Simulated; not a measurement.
# Timings for Ni16C: PBE, r²SCAN and more

The system is a slab of composition Ni16C. A run at the r²SCAN level (17 atoms, 7×7×1 k mesh) finished in 2.6 min, on one NVIDIA H100 GPU and 2 threads of an AMD EPYC 7R13 (Zen 3). Every run below took under five minutes.

Cell: 17 atoms, edges of 4.978, 4.978 and 21.780 Å, angles of 90°. Single points with forces, run with an electronic-structure code. Settings: a 7×7×1 k mesh; spin-polarised. Each one ran with one NVIDIA H100 GPU and 2 threads of an AMD EPYC 7R13 (Zen 3).

| Method | Basis | Gap (eV) | Largest force (eV/Å) | Net moment (μB) | Wall time |
| --- | --- | --- | --- | --- | --- |
| PBE | PAW, 420 eV | none | 0.539 | 8.00 | 71 s |
| PBEsol | PAW, 420 eV | none | 0.783 | 8.00 | 36 s |
| r²SCAN | PAW, 500 eV | none | 0.731 | 10.38 | 2.6 min |

No ratio to PBE is drawn for r²SCAN, since the runs differ in settings. The forces show that the atoms are well away from equilibrium.

Times are wall-clock times, each measured once on a shared host, where other jobs can slow it. Other jobs may have used the GPU too. The program was a development build of December 2026, and later builds may differ in speed. Results belong to these settings; their convergence is not shown here.
